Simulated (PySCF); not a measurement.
# The cost of calculations on C7H7FN2

C7H7FN2 (SMILES Cn1cc(C#N)cc1CF) has 17 atoms, and is taken here as neutral and with spin multiplicity 1. A run at the B3LYP/def2-SVP level (175 basis functions) needed 9.8 s in PySCF, on 1 thread of an Intel Xeon Platinum 8581C (Emerald Rapids). Every run below took under a minute.

Neighbour distances: C–F 1.37 Å, C–N 1.15 to 1.44 Å, C–C 1.37 to 1.49 Å, C–H 1.07 to 1.10 Å. NMR calculation, run with PySCF 2.14.0 (with in-house routines). Settings: pcSseg-1 (205 functions); density fitting; continuum solvent, water. WP04 took 29 s on 1 thread of an Intel Xeon Platinum 8581C (Emerald Rapids). Result: mean C shielding 70.3 ppm, mean H shielding 26.72 ppm, HOMO–LUMO gap 5.29 eV.

The geometry is the same as above. Single point, computed with PySCF 2.14.0 (with in-house routines). Settings: def2-SVP (175 functions); density fitting; continuum solvent, water. B3LYP took 9.8 s on 1 thread of an Intel Xeon Platinum 8581C (Emerald Rapids). Result: energy −479.93217 hartree, HOMO–LUMO gap 5.96 eV, dipole 9.75 D.

Times are wall-clock times, each measured once on a host shared with other jobs, which makes it rough. The results hold for the settings shown, and need not be converged.
